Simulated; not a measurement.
# How long does PBE0 take for Ga3H9?

Ga3H9 has 12 atoms, and is taken here with a charge of −1 and with spin multiplicity 2. A run at the PBE0-D4/def2-TZVPD level (243 basis functions) took 79 s, on 2 threads of an Arm Neoverse V2, building on an earlier run. Every run below took under five minutes.

Neighbour distances: Ga–H 1.57 to 1.73 Å. Single points, run with an electronic-structure code. Settings: def2-TZVPD (243 functions); unrestricted; no search from other starts; started from an earlier run. Each one ran with 2 threads of an Arm Neoverse V2.

| Method | Energy (hartree) | Wall time |
| --- | --- | --- |
| PBE-D4 | −5779.04014 | 26 s |
| r²SCAN-D4 | −5779.89757 | 58 s |
| PBE0-D4 | −5779.16309 | 79 s |

No ratio to PBE-D4 is drawn for r²SCAN-D4 or PBE0-D4, because of a start from an earlier run. The highest filled level lies above zero in at least one run, where the extra charge is then held only by the finite basis.

The PBE0-D4 run was launched with `dft run in.yaml --threads 2 --pin off --events-out ev --progress --plain --max-ram 4352MiB`.

Times are wall-clock times, each measured once on a shared host, where other jobs can slow it. The times of the program are those of a development build of December 2026. The results hold for the settings shown, and need not be converged.
